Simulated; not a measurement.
# How long does CCSD(T) take for GaSi2NH8O2?

GaSi2NH8O2 (SMILES [NH2][Ga]([O][SiH3])[O][SiH3]) has 14 atoms, and is taken here as neutral and with spin multiplicity 1. A run at the CCSD(T)/def2-SVP level (150 basis functions) needed 17 s, on 8 threads of an Arm Neoverse V2.

Neighbour distances include: Ga–O 1.77 Å, Ga–N 1.79 Å, Si–O 1.63 Å, Si–H 1.49 Å. Single points, computed with an electronic-structure code. Each one ran with 8 threads of an Arm Neoverse V2.

| Method | Basis | Energy (hartree) | Correlation energy (hartree) | HOMO–LUMO gap (eV) | Dipole (D) | Wall time | Notes |
| --- | --- | --- | --- | --- | --- | --- | --- |
| BLYP-D4 | def2-TZVPP (337 functions) | −2714.16132 | – | 4.51 | – | 2.4 s |  |
| revPBE-D4 | def2-TZVPP (337 functions) | −2713.81009 | – | 4.64 | – | 2.5 s |  |
| B97M-V | def2-TZVPP (337 functions) | −2713.55077 | – | 5.02 | – | 10 s |  |
| r²SCAN-D4 | def2-TZVPP (337 functions) | −2713.96064 | – | 5.23 | 2.17 | 5.5 s | also forces |
| HSE06-D4 | def2-TZVPP (337 functions) | −2713.37946 | – | 6.14 | – | 4.5 s |  |
| LC-ωPBE | def2-TZVPP (337 functions) | −2713.57453 | – | 12.01 | – | 3.2 s |  |
| PBE0-D4 | def2-TZVPP (337 functions) | −2713.40372 | – | 6.91 | – | 4.1 s |  |
| B2PLYP | def2-TZVPP (337 functions) | −2713.38473 | – | – | – | 7.0 s | 22 frozen orbitals |
| MP2 | def2-TZVPP (337 functions) | −2711.40883 | −1.16010 | – | – | 4.8 s | 22 frozen orbitals |
| RPA@PBE | def2-TZVPP (337 functions) | −2712.03264 | −1.88784 | – | – | 7.5 s | 22 frozen orbitals |
| CCSD(T) | def2-SVP (150 functions) | −2710.54155 | −1.01864 | – | – | 17 s | 22 frozen orbitals |

On like hardware and at like settings, B2PLYP/def2-TZVPP took about 3.0 times as long as BLYP-D4/def2-TZVPP, MP2/def2-TZVPP about 2.0 times and RPA@PBE/def2-TZVPP about 3.2 times. No ratio to BLYP-D4/def2-TZVPP is drawn for r²SCAN-D4/def2-TZVPP or CCSD(T)/def2-SVP, since the runs differ in settings.

The CCSD(T)/def2-SVP run was launched with `dft run in.yaml --threads 8 --pin off --events-out ev --progress --plain --max-ram 18278MiB`.

Each time is the wall time of a single run on a host shared with other jobs, which makes it rough. The program was a development build of December 2026, and later builds may differ in speed. Unless noted, its times include a search for a lower state from other starts. The results hold for the settings shown, and need not be converged.
